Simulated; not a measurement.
# Timings for CH6Al2BF: HF and r²SCAN

CH6Al2BF has 11 atoms, and is taken here as neutral and with spin multiplicity 1. A run at the r²SCAN-D4/def2-SVP level (108 basis functions) needed 1.9 s, on 2 threads of an Arm Neoverse V2.

Neighbour distances include: Al–Al 2.68 Å, Al–F 1.81 Å, Al–C 2.05 to 2.07 Å, Al–B 2.36 Å. Single points, run with an electronic-structure code. Hardware for each run: 2 threads of an Arm Neoverse V2.

| Method | Basis | Energy (hartree) | Wall time | Notes |
| --- | --- | --- | --- | --- |
| r²SCAN-D4 | def2-SVP (108 functions) | −650.89393 | 1.9 s | no search from other starts |
| HF | STO-3G (39 functions) | −641.38842 | 0.14 s |  |

No ratio is drawn from the two times, since the runs differ in settings.

The r²SCAN-D4/def2-SVP run was launched with `dft run input.yaml --threads 2 --pin off --max-ram 4350MiB --events-out events.jsonl --progress --plain --runs-dir runs`.

Times are wall-clock times, each measured once on a host shared with other jobs, which makes it rough. The program was a development build of December 2026, and later builds may differ in speed. Unless noted, its times include a search for a lower state from other starts. The results hold for the settings shown, and need not be converged.
